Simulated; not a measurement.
Timings for In32P33: PBEsol and HSE06

The system is a supercell of composition In32P33 with a charge of −3 per cell. A run at the HSE06 level (65 atoms, 1×1×1 shifted k mesh) took 30 s, on one NVIDIA GB200 GPU and 8 threads of an Arm Neoverse V2. Every run below took under a minute.

Cell: 65 atoms, edges of 11.756 Å, angles of 90°, 25.00 Å³ per atom. Single point with forces, populations and analysis of states, run with an electronic-structure code. Settings: plane waves to 420 eV with PAW; a 1×1×1 shifted k mesh; no spin polarisation; symmetry off. HSE06 took 30 s on one NVIDIA GB200 GPU and 8 threads of an Arm Neoverse V2. Result: largest force 0.244 eV/Å.

At one k point in this cell, the results of HSE06 may be off.

Starting cell: 65 atoms, edges of 11.756 Å, angles of 90°, 25.00 Å³ per atom. Its atoms' positions may differ from those above. Relaxation of the atoms, computed with an electronic-structure code. Further output: populations. Settings: plane waves to 420 eV with PAW; a 1×1×1 shifted k mesh; no spin polarisation; symmetry off. PBEsol took 13 s on one NVIDIA GB200 GPU and 8 threads of an Arm Neoverse V2. Result: gap 0.07 eV.

The HSE06 run was launched with:
    dft run in.yaml --threads 8 --pin off --max-ram 118750MiB --runs-dir r --events-out ev --progress --plain --backend cuda --devices 0, --max-vram 170GiB

Each time is the wall time of a single run on a host shared with other jobs, which makes it rough. Other jobs may have used the GPU too. The program was a development build of December 2026, and later builds may differ in speed. Gaps lie between the cell's highest filled and lowest empty level on the k mesh. The results hold for the settings shown, and need not be converged.
